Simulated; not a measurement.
# Cu31InO16: results and run times by method

The system is a supercell of composition Cu31InO16 with a charge of +1 per cell. A run at the HSE06 level (48 atoms, 1×1×1 shifted k mesh) took 30 s, on one NVIDIA GB200 GPU and 8 threads of an Arm Neoverse V2. Every run below took under a minute.

Cell: 48 atoms, edges of 8.445 Å, angles of 90°, 12.55 Å³ per atom. Single point with forces, populations and analysis of states, computed with an electronic-structure code. Settings: plane waves to 420 eV with PAW; a 1×1×1 shifted k mesh; spin-polarised; symmetry off. HSE06 took 30 s on one NVIDIA GB200 GPU and 8 threads of an Arm Neoverse V2. Result: gap 0.98 eV, largest force 0.342 eV/Å, net moment 1.00 μB.

At one k point in this cell, the results of HSE06 may be off.

Starting cell: 48 atoms, edges of 8.445 Å, angles of 90°, 12.55 Å³ per atom. Its atoms' positions may differ from those above. Relaxation of the atoms, computed with an electronic-structure code. Further output: populations. Settings: plane waves to 420 eV with PAW; a 1×1×1 shifted k mesh; spin-polarised; symmetry off. PBEsol took 6.4 s on one NVIDIA GB200 GPU and 8 threads of an Arm Neoverse V2. Result: gap 0.15 eV, net moment 1.00 μB.

The HSE06 run was launched with `dft run in.yaml --threads 8 --pin off --max-ram 118750MiB --runs-dir r --events-out ev --progress --plain --backend cuda --devices 0, --max-vram 170GiB`.

Each time is the wall time of a single run on a host shared with other jobs, which makes it rough. Other jobs may have used the GPU too. The program was a development build of December 2026, and later builds may differ in speed. With spin, its times can include a search for a lower state. Gaps lie between the cell's highest filled and lowest empty level on the k mesh. The 1×1×1 mesh is coarse, and a denser one would cost more. Results belong to these settings; their convergence is not shown here.
